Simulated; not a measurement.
C2H3SbSi: results and run times by method

C2H3SbSi (SMILES [CH]1=[Si]2[CH2][Sb]12) has 7 atoms, and is taken here as neutral and with spin multiplicity 1. A run at the r²SCAN-D4/def2-SVP level (87 basis functions) finished in 2.7 s, on 1 thread of an Intel Xeon Platinum 8259CL (Cascade Lake).

Neighbour distances: Si–Sb 2.91 Å, C–Sb 2.02 to 2.18 Å, Si–C 1.86 to 1.95 Å, C–H 1.08 to 1.09 Å. Single points, run with an electronic-structure code. Each run used 1 thread of an Intel Xeon Platinum 8259CL (Cascade Lake).

Method     Basis                    Energy (hartree)  HOMO–LUMO gap (eV)  Wall time  Notes
r²SCAN-D4  def2-SVP (87 functions)  −607.53647        1.38                2.7 s      no search from other starts; core potential
HF         STO-3G (49 functions)    −6613.41623       –                   1.1 s

No cost ratio is given, since the runs differ in settings.

The r²SCAN-D4/def2-SVP run was launched with:
    dft run input.yaml --threads 1 --pin off --max-ram 2610MiB --events-out events.jsonl --progress --plain --runs-dir runs

Times are wall-clock times, each measured once on a shared host, where other jobs can slow it. The program was a development build of December 2026, and later builds may differ in speed. Unless noted, its times include a search for a lower state from other starts. Results belong to these settings; their convergence is not shown here.
